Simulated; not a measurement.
SnSeSF: results and run times by method

SnSeSF (SMILES [F][Sn]=[S]=[Se]) has 4 atoms, and is taken here as neutral and with spin multiplicity 2. A run at the CCSD(T)/def2-SVP level (90 basis functions) took 29 s, on 2 threads of an Arm Neoverse V1. Every run below took under a minute.

Neighbour distances: Sn–S 2.54 Å, Sn–F 1.96 Å, Se–S 2.17 Å. Single points, computed with an electronic-structure code. Settings: unrestricted; core potential. Each one ran with 2 threads of an Arm Neoverse V1.

Method   Basis                       Energy (hartree)  Correlation energy (hartree)  Dipole (D)  Wall time  Notes
PBE0     def2-TZVPD (199 functions)  −3113.50984       –                             3.70        40 s       also forces
MP2      def2-TZVPP (171 functions)  −3111.26448       −0.96748                      –           27 s       19 frozen orbitals
CCSD(T)  def2-SVP (90 functions)     −3110.37289       −0.65427                      –           29 s       19 frozen orbitals

No ratio to PBE0/def2-TZVPD is drawn for MP2/def2-TZVPP or CCSD(T)/def2-SVP, since the runs differ in settings.

Another geometry was used too. Neighbour distances: Sn–S 2.50 Å, Sn–F 2.05 Å, Se–S 2.15 Å. Single point, computed with an electronic-structure code. Settings: def2-SVP (90 functions); unrestricted; no search from other starts; core potential. r²SCAN-D4 took 3.9 s on 2 threads of an Arm Neoverse V1. Result: energy −3113.45438 hartree.

The CCSD(T)/def2-SVP run was launched with:
    dft run input.yaml --threads 2 --pin off --max-ram 4350MiB --events-out events.jsonl --progress --plain --runs-dir runs

Times are wall-clock times, each measured once on a shared host, where other jobs can slow it. The program was a development build of December 2026, and later builds may differ in speed. Unless noted, its times include a search for a lower state from other starts. The results hold for the settings shown, and need not be converged.
